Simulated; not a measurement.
# What PBE and r²SCAN cost for ScPt2In

The system is a crystal of composition ScPt2In. A relaxation of cell and atoms at the r²SCAN level (4 atoms, 12×12×12 k mesh) finished in 1.8 min, on 1 thread of an Arm Neoverse V2.

Starting cell: 4 atoms, space group Fm-3m, edges of 4.676 Å, angles of 60°, 18.07 Å³ per atom. Relaxations of cell and atoms, run with an electronic-structure code. Settings: a 12×12×12 k mesh; no spin polarisation.

| Method | Basis | Relaxed volume (Å³/atom) | Gap (eV) | Wall time | Hardware |
| --- | --- | --- | --- | --- | --- |
| PBE | PAW, 420 eV | 17.96 | none | 44 s | 1 thread, Arm Neoverse V1 |
| r²SCAN | PAW, 500 eV | 17.54 | none | 1.8 min | 1 thread, Arm Neoverse V2 |

No cost ratio is given, since the runs differ in hardware and settings.

The r²SCAN run was launched with `dft run input.yaml --threads 1 --pin off --max-ram 2560MiB --backend cpu --events-out ev --progress --plain --runs-dir out`.

Times are wall-clock times, each measured once on a shared host, where other jobs can slow it. The program was a development build of December 2026, and later builds may differ in speed. Results belong to these settings; their convergence is not shown here.
